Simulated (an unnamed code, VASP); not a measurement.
AlSb at 13 levels of theory: results, times and hardware

The system is a crystal of composition AlSb. A run at the G₀W₀+BSE@PBE level (2 atoms, 4×4×4 k mesh) took 5.1 min in VASP, with 1 MPI rank on an AMD EPYC 9R45 (Zen 5).

Cell: 2 atoms, space group F-43m, edges of 4.332 Å, angles of 60°, 28.74 Å³ per atom. Single points, computed with VASP 6.6.1. Settings: no spin polarisation.

Method        Basis                         k mesh  Gap (eV)  Lowest direct exciton (eV)  Pressure (GPa)  Correlation energy (eV/atom)  Wall time  Hardware                                                  Notes
PBE           PAW (Al_GW, Sb_d_GW), 400 eV  4×4×4   1.20      –                           2.7             –                             5.4 s      1 MPI rank, AMD EPYC 9R45 (Zen 5)
r²SCAN        PAW (Al, Sb), 550 eV          8×8×8   1.47      –                           1.7             –                             79 s       1 MPI rank, Intel Xeon Platinum 8259CL (Cascade Lake)
HSE06         PAW (Al, Sb), 400 eV          6×6×6   1.81      –                           0.8             –                             12 min     1 MPI rank, Intel Xeon Platinum 8375C (Ice Lake)
RPA@PBE       PAW (Al_GW, Sb_d_GW), 400 eV  4×4×4   –         –                           –               −11.650                       43 min     1 MPI rank, AMD EPYC 9R45 (Zen 5)                         response to 250 eV, extrapolated; PRECFOCK = Fast
evGW₀@HSE03   PAW (Al_GW, Sb_d_GW), 350 eV  4×4×4   1.90      –                           –               –                             9.9 min    4 MPI ranks, Intel Xeon Platinum 8488C (Sapphire Rapids)  200 bands; screening to 130 eV; 4 iterations; PRECFOCK = Fast
evGW₀@PBE     PAW (Al_GW, Sb_d_GW), 350 eV  4×4×4   1.76      –                           –               –                             3.3 min    4 MPI ranks, Intel Xeon Platinum 8488C (Sapphire Rapids)  200 bands; screening to 130 eV; 4 iterations; PRECFOCK = Fast
evGW₀@PBE0    PAW (Al_GW, Sb_d_GW), 350 eV  4×4×4   2.09      –                           –               –                             8.6 min    4 MPI ranks, Intel Xeon Platinum 8488C (Sapphire Rapids)  200 bands; screening to 130 eV; 4 iterations; PRECFOCK = Fast
G₀W₀+BSE@PBE  PAW (Al_GW, Sb_d_GW), 500 eV  4×4×4   1.67      2.34                        –               –                             5.1 min    1 MPI rank, AMD EPYC 9R45 (Zen 5)                         180 bands; screening to 120 eV; BSE over 4 filled and 6 empty bands; PRECFOCK = Fast in GW

No ratio to PBE is drawn for the higher levels, since the runs differ in hardware or settings. The 1.90 eV of evGW₀@HSE03 is a quasiparticle gap; its starting point has 1.62 eV. The exciton of G₀W₀+BSE@PBE is to be compared with that run's direct quasiparticle gap of 2.47 eV. The times of r²SCAN and HSE06 include a first step with PBE, which took 18 s and 5.0 s. Of the 5.1 min for G₀W₀+BSE@PBE, the GW step itself took 3.7 min and the BSE step took 31 s.

Another cell: 2 atoms, space group F-43m, edges of 4.369 Å, angles of 60°, 29.49 Å³ per atom. Single points, run with the unnamed code. Settings: no spin polarisation.

Method      Basis        k mesh  Gap (eV)  Pressure (GPa)  Notes
PBE         PAW, 420 eV  8×8×8   1.26      1.2             also forces, stress and bands on a path
r²SCAN      PAW, 500 eV  8×8×8   1.53      0.0             also forces, stress and bands on a path
HSE06       PAW, 420 eV  6×6×6   1.80      −0.2            also forces, stress and bands on a path
G₀W₀@HSE06  PAW, 420 eV  4×4×4   1.97      –               221 empty bands; screening to 140 eV; contour deformation
G₀W₀@LDA    PAW, 420 eV  4×4×4   1.63      –               221 empty bands; screening to 140 eV; contour deformation
G₀W₀@PBE    PAW, 420 eV  4×4×4   1.76      –               436 empty bands; screening to 220 eV; contour deformation

No ratio to PBE is drawn for the higher levels, since the runs differ in hardware or settings. The 1.97 eV of G₀W₀@HSE06 is a quasiparticle gap; its starting point has 1.82 eV.

Starting cell: 2 atoms, space group F-43m, edges of 4.332 Å, angles of 60°, 28.74 Å³ per atom. Relaxations of cell and atoms, computed with the unnamed code. Settings: an 8×8×8 k mesh; no spin polarisation. Each one ran with 2 threads of an Arm Neoverse V1.

Method     Basis        Relaxed volume (Å³/atom)  Gap (eV)  Notes
PBE-D4     PAW, 420 eV  29.02                     1.23
r²SCAN-D4  PAW, 500 eV  29.17                     1.51      also fields on a grid

Starting cell: 2 atoms, space group F-43m, edges of 4.369 Å, angles of 60°, 29.49 Å³ per atom. Relaxation of cell and atoms, computed with VASP 6.6.1. Settings: plane waves to 500 eV with PAW (Al, Sb); a 4×4×4 k mesh; no spin polarisation. HSE06 took 2.6 min with 1 MPI rank on an Intel Xeon 6975P-C (Granite Rapids). Result: relaxed volume 29.23 Å³/atom, gap 1.86 eV.

The time of HSE06 includes a first relaxation with PBE, which took 6.2 s.

Each step of the G₀W₀+BSE@PBE run was launched with:
    mpirun -np 1 vasp_std > vasp.out

Each time is the wall time of a single run on a host shared with other jobs, which makes it rough. Gaps are read on the k mesh, which can miss the band edges. The results hold for the settings shown, and need not be converged.
